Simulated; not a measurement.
# CH6Al2BF at 4 levels of theory: results, times and hardware

CH6Al2BF has 11 atoms, and is taken here as neutral and with spin multiplicity 1. A run at the CCSD(T)/def2-SVP level (108 basis functions) took 5.7 s, on 2 threads of an Arm Neoverse V2. Every run below took under ten seconds.

Neighbour distances include: Al–Al 2.74 Å, Al–F 1.81 to 1.96 Å, Al–C 1.93 to 2.11 Å, Al–B 2.26 Å. Single points, computed with an electronic-structure code. Each one ran with 2 threads of an Arm Neoverse V2.
- PBE0 (def2-TZVPD, 254 functions; also forces): 8.4 s; energy −651.01065 hartree, HOMO–LUMO gap 6.06 eV, dipole 2.23 D
- MP2 (def2-TZVPP, 261 functions; 13 frozen orbitals): 4.8 s; energy −650.17624 hartree, correlation energy −0.69711 hartree
- CCSD(T) (def2-SVP, 108 functions; 13 frozen orbitals): 5.7 s; energy −649.73363 hartree, correlation energy −0.61752 hartree

No ratio to PBE0/def2-TZVPD is drawn for MP2/def2-TZVPP or CCSD(T)/def2-SVP, since the runs differ in settings.

Another geometry was used too. Neighbour distances include: Al–Al 2.67 Å, Al–F 1.72 to 2.02 Å, Al–C 2.03 to 2.08 Å, Al–B 2.23 Å. Single point, run with an electronic-structure code. Settings: def2-SVP (108 functions); no search from other starts. r²SCAN-D4 took 1.9 s on 2 threads of an Arm Neoverse V2. Result: energy −650.91183 hartree.

The CCSD(T)/def2-SVP run was launched with `dft run input.yaml --threads 2 --pin off --max-ram 4350MiB --events-out events.jsonl --progress --plain --runs-dir runs`.

Times are wall-clock times, each measured once on a shared host, where other jobs can slow it. The program was a development build of December 2026, and later builds may differ in speed. Unless noted, its times include a search for a lower state from other starts. The results hold for the settings shown, and need not be converged.
